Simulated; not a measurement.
# Timings for C2BeSe2: r²SCAN, CCSD(T) and more

C2BeSe2 (SMILES [Se]=C=[C]1[Be][Se]1) has 5 atoms, and is taken here as neutral and with spin multiplicity 1. A run at the CCSD(T)/def2-SVP level (101 basis functions) took 76 s, on 1 thread of an AMD EPYC (Zen 3). Every run below took under five minutes.

Neighbour distances: C–Se 1.72 to 2.18 Å, Be–Se 1.99 Å, C–C 1.30 Å, Be–C 1.60 Å. Single points, computed with an electronic-structure code. Each one ran with 1 thread of an AMD EPYC (Zen 3).
- MP2 (def2-TZVPP, 177 functions; 20 frozen orbitals): 43 s; energy −4890.89099 hartree, correlation energy −0.89976 hartree
- CCSD(T) (def2-SVP, 101 functions; 20 frozen orbitals): 76 s; energy −4890.06714 hartree, correlation energy −0.77977 hartree

No ratio is drawn from the two times, since the runs differ in settings.

Another geometry was used too. Neighbour distances: C–Se 1.70 to 2.20 Å, Be–Se 1.99 Å, C–C 1.27 Å, Be–C 1.63 Å. Single point, run with an electronic-structure code. Settings: def2-SVP (101 functions); no search from other starts. r²SCAN-D4 took 8.8 s on 1 thread of an AMD EPYC (Zen 3). Result: energy −4893.26503 hartree.

The CCSD(T)/def2-SVP run was launched with `dft run input.yaml --threads 1 --pin off --max-ram 2610MiB --events-out events.jsonl --progress --plain --runs-dir runs`.

Times are wall-clock times, each measured once on a host shared with other jobs, which makes it rough. The program was a development build of December 2026, and later builds may differ in speed. Unless noted, its times include a search for a lower state from other starts. Results belong to these settings; their convergence is not shown here.
